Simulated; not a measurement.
# What HF and r²SCAN cost for C2H3AlP

C2H3AlP (SMILES C=[C]1[AlH][P-]1) has 7 atoms, and is taken here with a charge of −1 and with spin multiplicity 1. A run at the r²SCAN-D4/def2-SVPD level (112 basis functions) took 3.6 s, on 2 threads of an Intel Xeon at 2.5 GHz (Skylake/Cascade Lake). Every run below took under ten seconds.

Neighbour distances include: Al–P 2.22 Å, C–P 1.96 Å, Al–C 1.94 Å, C–C 1.33 Å. Single points, computed with an electronic-structure code. Each one ran with 2 threads of an Intel Xeon at 2.5 GHz (Skylake/Cascade Lake).
- r²SCAN-D4 (def2-SVPD, 112 functions; no search from other starts): 3.6 s; energy −661.44169 hartree, HOMO–LUMO gap 2.47 eV
- HF (STO-3G, 31 functions): 0.31 s; energy −652.14782 hartree

No ratio is drawn from the two times, since the runs differ in settings. The highest filled level lies above zero in at least one run, where the extra charge is then held only by the finite basis.

The r²SCAN-D4/def2-SVPD run was launched with `dft run input.yaml --threads 2 --pin off --max-ram 4350MiB --events-out events.jsonl --progress --plain --runs-dir runs`.

Each time is the wall time of a single run on a shared host, where other jobs can slow it. The times of the program are those of a development build of December 2026. Unless noted, its times include a search for a lower state from other starts. Results belong to these settings; their convergence is not shown here.
